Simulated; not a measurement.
# The cost of calculations on C36H26S2

C36H26S2 has 64 atoms, and is taken here with a charge of +1 and with spin multiplicity 2. A run at the PBE0-D4/def2-SVP level (670 basis functions) took 12 s, on one NVIDIA H100 GPU and 2 threads of an AMD EPYC 7R13 (Zen 3). Every run below took under a minute.

Neighbour distances: C–S 1.77 Å, C–C 1.40 to 1.48 Å, S–H 1.36 Å, C–H 1.10 Å. Single points, computed with an electronic-structure code. Settings: def2-SVP (670 functions); unrestricted; no search from other starts; density fitting. Hardware for each run: one NVIDIA H100 GPU and 2 threads of an AMD EPYC 7R13 (Zen 3).
- PBE-D4 (started from an earlier run): 10 s; energy −2180.44569 hartree
- PBE0-D4: 12 s; energy −2180.61183 hartree

No ratio is drawn from the two times, since the runs differ in settings.

The PBE0-D4 run was launched with `dft run in.yaml --threads 2 --pin off --events-out ev --progress --plain --max-ram 32768MiB --backend cuda --devices 0, --max-vram 18GiB`.

Each time is the wall time of a single run on a host shared with other jobs, which makes it rough. Other jobs may have used the GPU too. The times of the program are those of a development build of December 2026. Results belong to these settings; their convergence is not shown here.
